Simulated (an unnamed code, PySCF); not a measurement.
# Timings for C5H8BClO: r²SCAN and more

C5H8BClO (SMILES ClBC1CC12CCO2) has 16 atoms, and is taken here as neutral and with spin multiplicity 1.

Neighbour distances include: B–Cl 1.70 Å, C–O 1.41 to 1.43 Å, C–C 1.47 to 1.53 Å, B–C 1.54 Å. Single points, computed with the unnamed code. Each one ran with 4 threads of an Arm Neoverse V2.

| Method | Basis | Energy (hartree) | Wall time | Notes |
| --- | --- | --- | --- | --- |
| r²SCAN-D4 | def2-SVP (156 functions) | −755.02640 | 2.4 s | no search from other starts |
| HF | STO-3G (52 functions) | −744.48829 | 0.22 s |  |

No cost ratio is given, since the runs differ in settings.

Neighbour distances include: B–Cl 1.70 Å, C–O 1.41 to 1.43 Å, C–C 1.47 to 1.53 Å, B–C 1.54 Å. NMR calculation with field gradients and fields on a grid, run with PySCF 2.14.0 (with in-house routines). Settings: pcSseg-1 (183 functions); density fitting; PBE0. Result: mean C shielding 138.7 ppm, mean H shielding 28.35 ppm, HOMO–LUMO gap 5.73 eV.

The r²SCAN-D4/def2-SVP run was launched with `dft run input.yaml --threads 4 --pin off --max-ram 7830MiB --events-out events.jsonl --progress --plain --runs-dir runs`.

Times are wall-clock times, each measured once on a host shared with other jobs, which makes it rough. The unnamed code was a development build of December 2026, and later builds may differ in speed. Unless noted, its times include a search for a lower state from other starts. The results hold for the settings shown, and need not be converged.
